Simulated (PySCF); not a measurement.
[The picture that belongs here is missing.]

Figure. C2H4O, SMILES `CC=O`. Average local ionisation energy on the surface of electron density 0.001 a.u.

Computed with PySCF, B3LYP/def2-SVP, geometry: GFN2-xTB.

Coordinates in Å:

```
C1       1.1641   -0.1469    0.0003
C2      -0.2319    0.3885    0.0001
O3      -1.2319   -0.2700   -0.0001
H4       1.6900    0.2246    0.8771
H5       1.1611   -1.2335    0.0013
H6       1.6888    0.2223   -0.8800
H7      -0.2783    1.4967    0.0001
```

Q: Locate the minima of the map.

A: The lowest value is 10.0 eV, 1.8 Å from O3. Further minima: 10.0 eV, 1.4 Å from H7; 11.6 eV, 1.4 Å from H5; 12.0 eV, 1.4 Å from H6 and likewise at its equivalents. For comparison, the highest occupied orbital lies at −7.0 eV.

Q: What volume does the surface enclose, and what is the dipole moment?

A: About 65 Å³; the dipole moment is 2.6 D.
